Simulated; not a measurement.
# How long does HSE06 take for LiSi27C27?

The system is a supercell of composition LiSi27C27 with a charge of +1 per cell. A run at the HSE06 level (55 atoms, 1×1×1 shifted k mesh) needed 21 s, on 8 threads of an Intel Xeon Platinum 8559C (Emerald Rapids). Every run below took under a minute.

Cell: 55 atoms, edges of 9.291 Å, angles of 60°, 10.31 Å³ per atom. Single points with forces, computed with an electronic-structure code. Settings: no spin polarisation. Each one ran with 8 threads of an Intel Xeon Platinum 8559C (Emerald Rapids).
- PBE (plane waves to 420 eV with PAW (an earlier set); 2×2×2 shifted mesh): 5.5 s; gap 1.97 eV, largest force 0.154 eV/Å
- r²SCAN (plane waves to 500 eV with PAW (an earlier set); 1×1×1 shifted mesh): 4.6 s; gap 2.81 eV, largest force 0.087 eV/Å
- HSE06 (plane waves to 420 eV with PAW (an earlier set); 1×1×1 shifted mesh): 21 s; largest force 0.077 eV/Å

No ratio to PBE is drawn for r²SCAN or HSE06, since the runs differ in settings. At one k point in this cell, the results of HSE06 may be off.

The HSE06 run was launched with `dft run input.yaml --threads 8 --pin off --max-ram 18841MiB --backend cpu --events-out ev --progress --plain --runs-dir out`.

Times are wall-clock times, each measured once on a host shared with other jobs, which makes it rough. The program was a development build of December 2026, and later builds may differ in speed. Gaps lie between the cell's highest filled and lowest empty level on the k mesh. The 1×1×1 mesh is coarse, and a denser one would cost more. Results belong to these settings; their convergence is not shown here.
